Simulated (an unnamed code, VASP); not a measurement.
The cost of calculations on MnSi

The system is a crystal of composition MnSi. A run at the HSE06 level (8 atoms, 5×5×5 k mesh) needed 98 s in the unnamed code, on 4 threads of an Intel Xeon Platinum 8375C (Ice Lake).

Cell: 8 atoms, space group P2_13, edges of 4.558 Å, angles of 90°, 11.84 Å³ per atom. Single points with forces and stress, computed with the unnamed code.

Method  Basis        k mesh    Gap (eV)  Pressure (GPa)  Largest force (eV/Å)  Net moment (μB)  Wall time  Hardware                                         Notes
PBE     PAW, 420 eV  12×12×12  none      −8.4            0.230                 –                5.1 s      4 threads, Intel Xeon 6975P-C (Granite Rapids)   no spin polarisation
r²SCAN  PAW, 500 eV  12×12×12  none      −14.4           0.322                 –                27 s       4 threads, Arm Neoverse V2                       no spin polarisation
HSE06   PAW, 420 eV  5×5×5     none      −12.4           0.652                 4.00             98 s       4 threads, Intel Xeon Platinum 8375C (Ice Lake)  spin-polarised; also populations and fields on a grid

No ratio to PBE is drawn for r²SCAN or HSE06, since the runs differ in hardware and settings.

Starting cell: 8 atoms, space group P2_13, edges of 4.548 Å, angles of 90°, 11.76 Å³ per atom. Relaxations of cell and atoms, run with VASP 6.6.1. Further output: populations. Settings: plane waves to 600 eV with PAW (Mn_pv, Si); an 8×8×8 k mesh; spin-polarised.

Method  Relaxed volume (Å³/atom)  Gap (eV)  Net moment (μB)
PBE     11.52                     none      3.97
r²SCAN  11.83                     none      8.11

The cell relaxes to 11.83 Å³ per atom with r²SCAN, against 11.52 with PBE.

The HSE06 run was launched with:
    dft run input.yaml --threads 4 --pin off --max-ram 9216MiB --backend cpu --events-out ev --progress --plain --runs-dir out

Each time is the wall time of a single run on a host shared with other jobs, which makes it rough. The unnamed code was a development build of December 2026, and later builds may differ in speed. With spin, its times can include a search for a lower state. Some runs may not have reached the lowest state. Results belong to these settings; their convergence is not shown here.
